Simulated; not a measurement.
The cost of calculations on BBrClF

BBrClF (SMILES FB(Cl)Br) has 4 atoms, and is taken here as neutral and with spin multiplicity 3, which need not be its ground state. A run at the CCSD(T)/aug-cc-pVDZ level (109 basis functions) needed 7.2 min, on 1 thread of an Arm Neoverse V2. Every run below took under ten minutes.

Neighbour distances: B–Br 1.90 Å, B–Cl 1.74 Å, B–F 1.31 Å. Single points, run with an electronic-structure code. Settings: unrestricted. Each one ran with 1 thread of an Arm Neoverse V2.

Method   Basis                        Energy (hartree)  Correlation energy (hartree)  Wall time  Notes
PBE      aug-cc-pVDZ (109 functions)  −3158.26166       –                             42 s
revPBE   aug-cc-pVDZ (109 functions)  −3158.62034       –                             44 s
r²SCAN   aug-cc-pVDZ (109 functions)  −3158.86126       –                             1.7 min
HF       aug-cc-pVDZ (109 functions)  −3155.93901       –                             39 s
B3LYP    6-31G* (84 functions)        −3158.67650       –                             32 s
MP2      aug-cc-pVDZ (109 functions)  −3156.48610       −0.54708                      48 s       16 frozen orbitals
CCSD(T)  aug-cc-pVDZ (109 functions)  −3156.53531       −0.59629                      7.2 min    16 frozen orbitals

No ratio to PBE/aug-cc-pVDZ is drawn for the higher levels, because of different settings or searches for a lower state. MP2/aug-cc-pVDZ gives 92 % of the correlation energy of CCSD(T)/aug-cc-pVDZ.

The CCSD(T)/aug-cc-pVDZ run was launched with:
    dft run in.yaml --threads 1 --pin off --max-ram 2610MiB --events-out events.jsonl --progress --plain --runs-dir runs

Times are wall-clock times, each measured once on a shared host, where other jobs can slow it. The program was a development build of December 2026, and later builds may differ in speed. Unless noted, its times include a search for a lower state from other starts. Results belong to these settings; their convergence is not shown here.
